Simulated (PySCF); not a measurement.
Timings for C6H5BrO3: B97-2 and B3LYP

C6H5BrO3 (SMILES COc1cc(=O)cc(Br)o1) has 15 atoms, and is taken here as neutral and with spin multiplicity 1. A run at the B3LYP/def2-SVP level (183 basis functions) needed 34 s in PySCF, on 1 thread of an AMD EPYC. Every run below took under a minute.

Neighbour distances: C–Br 1.89 Å, C–O 1.21 to 1.42 Å, C–C 1.33 to 1.48 Å, C–H 1.08 to 1.09 Å. NMR calculation, computed with PySCF 2.14.0 (with in-house routines). Settings: 6-31G* (168 functions); density fitting. B97-2 took 57 s on 1 thread of an AMD EPYC. Result: mean C shielding 74.3 ppm, mean H shielding 27.93 ppm, HOMO–LUMO gap 5.66 eV.

The geometry is the same as above. Single point, computed with PySCF 2.14.0 (with in-house routines). Settings: def2-SVP (183 functions); density fitting. B3LYP took 34 s on 1 thread of an AMD EPYC. Result: energy −3030.80742 hartree, HOMO–LUMO gap 5.49 eV, dipole 5.17 D.

Each time is the wall time of a single run on a host shared with other jobs, which makes it rough. Results belong to these settings; their convergence is not shown here.
